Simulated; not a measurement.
# Timings for MgCd2Se: PBE and r²SCAN

The system is a crystal of composition MgCd2Se. A run at the r²SCAN level (8 atoms, 8×8×4 k mesh) needed 1.8 min, on 1 thread of an Intel Xeon at 2.7 GHz.

Cell: 8 atoms, space group P4/nmm, edges of 3.928, 3.928 and 12.098 Å, angles of 90°, 23.33 Å³ per atom. Single points with forces and stress, run with an electronic-structure code. Settings: no spin polarisation. Each one ran with 1 thread of an Intel Xeon at 2.7 GHz.

| Method | Basis | k mesh | Gap (eV) | Pressure (GPa) | Largest force (eV/Å) | Wall time |
| --- | --- | --- | --- | --- | --- | --- |
| PBE | PAW, 420 eV | 6×6×2 | none | 0.0 | 0.094 | 24 s |
| r²SCAN | PAW, 500 eV | 8×8×4 | none | −1.6 | 0.144 | 1.8 min |

No cost ratio is given, since the runs differ in settings.

The r²SCAN run was launched with `dft run input.yaml --threads 1 --pin off --max-ram 2560MiB --backend cpu --events-out ev --progress --plain --runs-dir out`.

Each time is the wall time of a single run on a shared host, where other jobs can slow it. The program was a development build of December 2026, and later builds may differ in speed. The results hold for the settings shown, and need not be converged.
